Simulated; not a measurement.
# What r²SCAN and HSE06 cost for La8WAl7O24

The system is a supercell of composition La8WAl7O24 with a charge of −1 per cell. A run at the HSE06 level (40 atoms, 1×1×1 shifted k mesh) finished in 42 s, on one NVIDIA H100 GPU and 2 threads of an AMD EPYC 7R13 (Zen 3). Every run below took under a minute.

Cell: 40 atoms, edges of 7.544 Å, angles of 90°, 10.73 Å³ per atom. Single points with forces, populations and analysis of states, run with an electronic-structure code. Settings: a 1×1×1 shifted k mesh; no spin polarisation; symmetry off.
- r²SCAN (plane waves to 500 eV with PAW): 30 s on 2 threads of an AMD EPYC 7R13 (Zen 3); gap 0.55 eV, largest force 0.489 eV/Å
- HSE06 (plane waves to 420 eV with PAW): 42 s on one NVIDIA H100 GPU and 2 threads of an AMD EPYC 7R13 (Zen 3); gap 1.49 eV, largest force 0.651 eV/Å

No ratio is drawn from the two times, since the runs differ in hardware and settings.

The HSE06 run was launched with `dft run in.yaml --threads 2 --pin off --max-ram 20900MiB --runs-dir r --events-out ev --progress --plain --backend cuda --devices 0, --max-vram 18GiB`.

Times are wall-clock times, each measured once on a host shared with other jobs, which makes it rough. Other jobs may have used the GPU too. The program was a development build of December 2026, and later builds may differ in speed. Gaps lie between the cell's highest filled and lowest empty level on the k mesh. The 1×1×1 mesh is coarse, and a denser one would cost more. The results hold for the settings shown, and need not be converged.
